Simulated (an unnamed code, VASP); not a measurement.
What HSE06 cost for K7Mg8AgF24

The system is a supercell of composition K7Mg8AgF24. A run at the HSE06 level (40 atoms, 1×1×1 shifted k mesh) took 12 s in the unnamed code, on one NVIDIA H100 GPU and 2 threads of an AMD EPYC 7R13 (Zen 3).

Cell: 40 atoms, edges of 7.983 Å, angles of 90°, 12.72 Å³ per atom. Single points with forces, populations and analysis of states, computed with the unnamed code. Settings: a 1×1×1 shifted k mesh; no spin polarisation; symmetry off.

Method  Basis        Gap (eV)  Largest force (eV/Å)  Wall time  Hardware
r²SCAN  PAW, 500 eV  5.38      0.030                 33 s       2 threads, AMD EPYC 7R13 (Zen 3)
HSE06   PAW, 420 eV  7.01      0.040                 12 s       1 × NVIDIA H100 + 2 threads, AMD EPYC 7R13 (Zen 3)

No cost ratio is given, since the runs differ in hardware and settings.

The cell is the same as above. Single point with forces and stress, computed with VASP 6.6.1. Settings: plane waves to 520 eV with PAW (Ag, F, K_sv, Mg); a 1×1×1 shifted k mesh; no spin polarisation; symmetry off. PBEsol result: gap 4.62 eV, pressure −1.0 GPa, largest force 0.013 eV/Å.

The HSE06 run was launched with:
    dft run in.yaml --threads 2 --pin off --max-ram 20900MiB --runs-dir r --events-out ev --progress --plain --backend cuda --devices 0, --max-vram 18GiB

Each time is the wall time of a single run on a shared host, where other jobs can slow it. Other jobs may have used the GPU too. The times of the unnamed code are those of a development build of December 2026. Gaps lie between the cell's highest filled and lowest empty level on the k mesh. The 1×1×1 mesh is coarse, and a denser one would cost more. Results belong to these settings; their convergence is not shown here.
